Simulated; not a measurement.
# ReO3Cl at 3 levels of theory: results, times and hardware

ReO3Cl has 5 atoms, and is taken here with a charge of +1 and with spin multiplicity 2. A run at the PBE0-D4/def2-TZVP level (170 basis functions) took 9.0 s, on 4 threads of an Intel Xeon Platinum 8259CL (Cascade Lake), building on an earlier run.

Neighbour distances: Re–Cl 2.26 Å, Re–O 1.72 Å. Single points, computed with an electronic-structure code. Settings: def2-TZVP (170 functions); unrestricted; no search from other starts; core potential; started from an earlier run. Each one ran with 4 threads of an Intel Xeon Platinum 8259CL (Cascade Lake).

| Method | Energy (hartree) | Wall time |
| --- | --- | --- |
| PBE-D4 | −763.68865 | 11 s |
| r²SCAN-D4 | −763.93325 | 15 s |
| PBE0-D4 | −763.59185 | 9.0 s |

No ratio to PBE-D4 is drawn for r²SCAN-D4 or PBE0-D4, because of a start from an earlier run.

The PBE0-D4 run was launched with `dft run in.yaml --threads 4 --pin off --events-out ev --progress --plain --max-ram 3916MiB`.

Each time is the wall time of a single run on a host shared with other jobs, which makes it rough. The times of the program are those of a development build of December 2026. The results hold for the settings shown, and need not be converged.
